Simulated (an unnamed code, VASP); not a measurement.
# How long does HSE06 take for Ge6?

The system is a slab of composition Ge6. A run at the HSE06 level (6 atoms, 3×3×1 k mesh) finished in 3.2 h in VASP, with 1 MPI rank on an Intel Xeon.

Cell: 6 atoms, edges of 7.005, 7.005 and 20.280 Å, angles of 90°, 90° and 120°. Single points with forces and stress, run with VASP 6.6.1. Settings: no spin polarisation.
- PBE (plane waves to 410 eV with PAW (Ge_d); 6×6×1 mesh; also fields on a grid): 19 min with 1 MPI rank on an Intel Xeon; gap 0.04 eV, largest force 0.170 eV/Å
- r²SCAN+rVV10 (plane waves to 450 eV with PAW (Ge_d); 6×6×1 mesh): 95 min with 1 MPI rank on an AMD EPYC (Zen 5); gap 0.04 eV, largest force 0.149 eV/Å
- HSE06 (plane waves to 410 eV with PAW (Ge_d); 3×3×1 mesh): 3.2 h with 1 MPI rank on an Intel Xeon; gap 0.12 eV, largest force 0.134 eV/Å

No ratio to PBE is drawn for r²SCAN+rVV10 or HSE06, since the runs differ in hardware or settings. The times of r²SCAN+rVV10 and HSE06 include a first step with PBE, which took 18 min and 4.9 min.

Another structure of this composition, at the start: 6 atoms, edges of 4.012, 4.012 and 21.092 Å, angles of 90°. Relaxation of the atoms, run with the unnamed code. Further output: fields on a grid. Settings: plane waves to 500 eV with PAW (an earlier set); an 8×8×1 k mesh; no spin polarisation; r²SCAN on 2 threads of an Intel Xeon Platinum 8259CL (Cascade Lake). Result: no gap.

Each step of the HSE06 run was launched with `mpirun -np 1 vasp_std > vasp.out`.

Each time is the wall time of a single run on a shared host, where other jobs can slow it. The unnamed code was a development build of December 2026. Gaps lie between the cell's highest filled and lowest empty level on the k mesh. Results belong to these settings; their convergence is not shown here.
